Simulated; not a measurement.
# The cost of calculations on CHF2GaSi

CHF2GaSi (SMILES FC=[Si+][Ga][F]) has 6 atoms, and is taken here with a charge of +1 and with spin multiplicity 2. A run at the r²SCAN-D4/def2-SVP level (97 basis functions) needed 2.0 s, on 2 threads of an Intel Xeon 6975P-C (Granite Rapids). Every run below took under ten seconds.

Neighbour distances include: Ga–Si 2.69 Å, Ga–F 1.76 Å, Si–C 1.86 Å, C–F 1.34 Å. Single points, run with an electronic-structure code. Settings: unrestricted. Hardware for each run: 2 threads of an Intel Xeon 6975P-C (Granite Rapids).

| Method | Basis | Energy (hartree) | Wall time | Notes |
| --- | --- | --- | --- | --- |
| r²SCAN-D4 | def2-SVP (97 functions) | −2451.73751 | 2.0 s | no search from other starts |
| HF | STO-3G (43 functions) | −2420.37911 | 4.8 s |  |

No ratio is drawn from the two times, since the runs differ in settings. ⟨S²⟩ of the unrestricted determinant reaches 1.77, against 0.75 for a pure spin state.

The r²SCAN-D4/def2-SVP run was launched with `dft run input.yaml --threads 2 --pin off --max-ram 4350MiB --events-out events.jsonl --progress --plain --runs-dir runs`.

Times are wall-clock times, each measured once on a shared host, where other jobs can slow it. The program was a development build of December 2026, and later builds may differ in speed. Unless noted, its times include a search for a lower state from other starts. The results hold for the settings shown, and need not be converged.
